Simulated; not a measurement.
What PBE and MP2 cost for Mn2Cu2

Mn2Cu2 has 4 atoms, and is taken here as neutral and with spin multiplicity 5, which need not be its ground state. A run at the MP2/def2-TZVP level (180 basis functions) took 2.0 min, on 4 threads of an Intel Xeon at 2.5 GHz, building on an earlier run. Every run below took under five minutes.

Neighbour distances: Mn–Cu 2.35 to 2.42 Å, Mn–Mn 2.80 Å. Single points, run with an electronic-structure code. Settings: unrestricted; no search from other starts. Each one ran with 4 threads of an Intel Xeon at 2.5 GHz.

Method     Basis                      Energy (hartree)  Correlation energy (hartree)  Wall time  Notes
PBE-D4     def2-TZVP (180 functions)  −5582.08244       –                             42 s       started from an earlier run
revPBE-D4  def2-TZVP (180 functions)  −5582.63891       –                             46 s       started from an earlier run
r²SCAN-D4  def2-TZVP (180 functions)  −5582.94468       –                             1.7 min    started from an earlier run
HF         STO-3G (72 functions)      −5516.41043       –                             15 s
LC-ωPBE    def2-TZVP (180 functions)  −5582.12793       –                             67 s       started from an earlier run
PBE0-D4    def2-TZVP (180 functions)  −5582.06235       –                             3.0 min    started from an earlier run
MP2        def2-TZVP (180 functions)  −5578.99063       −1.62827                      2.0 min    28 frozen orbitals; started from an earlier run

No ratio to PBE-D4/def2-TZVP is drawn for the higher levels, because of a start from an earlier run. ⟨S²⟩ of the unrestricted determinant reaches 12.83, against 6.00 for a pure spin state.

The MP2/def2-TZVP run was launched with:
    dft run in.yaml --threads 4 --pin off --events-out ev --progress --plain --max-ram 4787MiB

Times are wall-clock times, each measured once on a host shared with other jobs, which makes it rough. The times of the program are those of a development build of December 2026. Results belong to these settings; their convergence is not shown here.
